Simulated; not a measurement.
What LDA and CCSD(T) cost for CH4ClNOSi

CH4ClNOSi (SMILES N[SiH]1OC1Cl) has 9 atoms, and is taken here as neutral and with spin multiplicity 1. A run at the CCSD(T)/def2-TZVPP level (233 basis functions) took 1.7 min, on 4 threads of an Arm Neoverse V1. Every run below took under five minutes.

Neighbour distances include: C–Cl 1.78 Å, Si–O 1.66 Å, Si–N 1.68 Å, Si–C 1.80 Å. Single points, computed with an electronic-structure code. Hardware for each run: 4 threads of an Arm Neoverse V1.

Method      Basis                       Energy (hartree)  Correlation energy (hartree)  HOMO–LUMO gap (eV)  Dipole (D)  Wall time  Notes
LDA         def2-TZVPP (233 functions)  −916.31684        –                             4.95                –           1.6 s
BLYP-D4     def2-TZVPP (233 functions)  −920.26857        –                             4.99                –           2.3 s
B97M-V      def2-TZVPP (233 functions)  −920.07805        –                             5.53                –           9.1 s
r²SCAN-D4   def2-TZVPP (233 functions)  −920.16068        –                             5.53                3.31        4.7 s      also forces
HSE06-D4    def2-TZVPP (233 functions)  −919.82345        –                             6.43                –           3.2 s
PBE0-D4     def2-TZVPP (233 functions)  −919.84624        –                             7.21                –           3.0 s
r²SCAN0-D4  def2-TZVPP (233 functions)  −920.12783        –                             7.55                –           4.8 s
PBE-QIDH    def2-TZVPP (233 functions)  −919.64685        –                             –                   –           4.8 s      13 frozen orbitals
MP2         def2-QZVPP (431 functions)  −919.07748        −0.99137                      –                   –           17 s       13 frozen orbitals
RPA@PBE     def2-TZVPP (233 functions)  −919.46122        −1.46966                      –                   –           4.2 s      13 frozen orbitals
CCSD(T)     def2-TZVPP (233 functions)  −919.04835        −0.99280                      –                   –           1.7 min    13 frozen orbitals

With matching settings and hardware, PBE-QIDH/def2-TZVPP took about 0.53 times as long as B97M-V/def2-TZVPP, RPA@PBE/def2-TZVPP about 0.46 times and CCSD(T)/def2-TZVPP about 11 times. A ratio under one can come from fewer iterations or a quieter host. No ratio to B97M-V/def2-TZVPP is drawn for MP2/def2-QZVPP, since the runs differ in settings.

The CCSD(T)/def2-TZVPP run was launched with:
    dft run in.yaml --threads 4 --pin off --events-out ev --progress --plain --max-ram 10444MiB

Times are wall-clock times, each measured once on a shared host, where other jobs can slow it. The program was a development build of December 2026, and later builds may differ in speed. Unless noted, its times include a search for a lower state from other starts. Results belong to these settings; their convergence is not shown here.
